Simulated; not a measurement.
# Timings for Rh3: PBE, MP2 and more

Rh3 has 3 atoms, and is taken here with a charge of +1 and with spin multiplicity 1. A run at the MP2/def2-TZVP level (120 basis functions) finished in 12 s, on 4 threads of an Arm Neoverse V2, building on an earlier run. Every run below took under a minute.

Neighbour distances: Rh–Rh 2.23 to 2.50 Å. Single points, run with an electronic-structure code. Settings: no search from other starts. Each one ran with 4 threads of an Arm Neoverse V2.

| Method | Basis | Energy (hartree) | Correlation energy (hartree) | HOMO–LUMO gap (eV) | Wall time | Notes |
| --- | --- | --- | --- | --- | --- | --- |
| PBE-D4 | def2-TZVP (120 functions) | −331.43009 | – | – | 6.0 s | core potential; started from an earlier run |
| B97M-V | def2-TZVP (120 functions) | −331.28324 | – | 0.08 | 29 s | core potential; started from an earlier run |
| r²SCAN-D4 | def2-TZVP (120 functions) | −331.43483 | – | – | 16 s | core potential; started from an earlier run; also forces |
| HF | STO-3G (81 functions) | −13918.73320 | – | 7.02 | 15 s |  |
| HSE06-D4 | def2-TZVP (120 functions) | −331.24988 | – | 1.22 | 5.0 s | core potential; started from an earlier run |
| LC-ωPBE | def2-TZVP (120 functions) | −331.27560 | – | 7.16 | 5.5 s | core potential; started from an earlier run |
| ωB97M-V | def2-TZVP (120 functions) | −331.01615 | – | 6.60 | 28 s | core potential; started from an earlier run |
| PBE-QIDH | def2-TZVP (120 functions) | −330.88545 | – | – | 20 s | no frozen orbitals; core potential; started from an earlier run |
| MP2 | def2-TZVP (120 functions) | −330.11148 | −1.35009 | – | 12 s | no frozen orbitals; core potential; started from an earlier run |

No ratio to PBE-D4/def2-TZVP is drawn for the higher levels, because of different settings or a start from an earlier run.

The MP2/def2-TZVP run was launched with `dft run in.yaml --threads 4 --pin off --events-out ev --progress --plain --max-ram 3916MiB`.

Each time is the wall time of a single run on a shared host, where other jobs can slow it. The program was a development build of December 2026, and later builds may differ in speed. Results belong to these settings; their convergence is not shown here.
